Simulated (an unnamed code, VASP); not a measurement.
# The cost of calculations on Ga4BiAs3

The system is a crystal of composition Ga4BiAs3. A relaxation of cell and atoms at the r²SCAN+rVV10 level (8 atoms, 8×8×8 k mesh) needed 1.9 min in the unnamed code, on 4 threads of an Arm Neoverse V2.

Starting cell: 8 atoms, space group R-3m, edges of 13.011 Å, angles of 16.9°, 20.37 Å³ per atom. Relaxation of cell and atoms, run with the unnamed code. Settings: plane waves to 500 eV with PAW; an 8×8×8 k mesh; no spin polarisation. r²SCAN+rVV10 took 1.9 min on 4 threads of an Arm Neoverse V2. Result: relaxed volume 20.55 Å³/atom, no gap.

The cell is the same as at the start above. Single point with forces and stress, run with VASP 6.6.1. Settings: plane waves to 500 eV with PAW (As, Bi_d, Ga_d); a 6×6×6 k mesh; no spin polarisation; PBEsol. Result: no gap, pressure 0.1 GPa, largest force 0.008 eV/Å.

The r²SCAN+rVV10 run was launched with `dft run input.yaml --threads 4 --pin off --max-ram 4608MiB --backend cpu --events-out ev --progress --plain --runs-dir out`.

Times are wall-clock times, each measured once on a shared host, where other jobs can slow it. The times of the unnamed code are those of a development build of December 2026. The results hold for the settings shown, and need not be converged.
